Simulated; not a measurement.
# Timings for Ge17Si7O48: PBEsol and HSE06

The system is a periodic cell of composition Ge17Si7O48. A run at the HSE06 level (72 atoms, 1×1×1 k mesh) needed 57 s, on one NVIDIA H100 GPU and 2 threads of an AMD EPYC 7R13 (Zen 3). Every run below took under a minute.

Cell: 72 atoms, space group P1, edges of 9.965, 9.948 and 11.208 Å, angles of 90°, 90° and 120°, 13.36 Å³ per atom. Single point with forces, populations and analysis of states, run with an electronic-structure code. Settings: plane waves to 420 eV with PAW; a 1×1×1 k mesh; no spin polarisation. HSE06 took 57 s on one NVIDIA H100 GPU and 2 threads of an AMD EPYC 7R13 (Zen 3). Result: gap 5.73 eV, largest force 0.445 eV/Å.

Starting cell: 72 atoms, space group P1, edges of 9.957, 9.957 and 11.226 Å, angles of 90°, 90° and 120°, 13.39 Å³ per atom. Relaxation of the atoms and part of the cell, run with an electronic-structure code. Further output: populations. Settings: plane waves to 420 eV with PAW; a 1×1×1 shifted k mesh; no spin polarisation; symmetry off. PBEsol took 28 s on one NVIDIA H100 GPU and 2 threads of an AMD EPYC 7R13 (Zen 3). Result: relaxed volume 13.36 Å³/atom, gap 4.51 eV.

A busy host probably lengthened the run of PBEsol.

The HSE06 run was launched with `dft run in.yaml --threads 2 --pin off --max-ram 20900MiB --runs-dir r --events-out ev --progress --plain --backend cuda --devices 0, --max-vram 18GiB`.

Times are wall-clock times, each measured once on a host shared with other jobs, which makes it rough. Other jobs may have used the GPU too. The program was a development build of December 2026, and later builds may differ in speed. Gaps are read on the k mesh, which can miss the band edges. The 1×1×1 mesh is coarse, and a denser one would cost more. The results hold for the settings shown, and need not be converged.
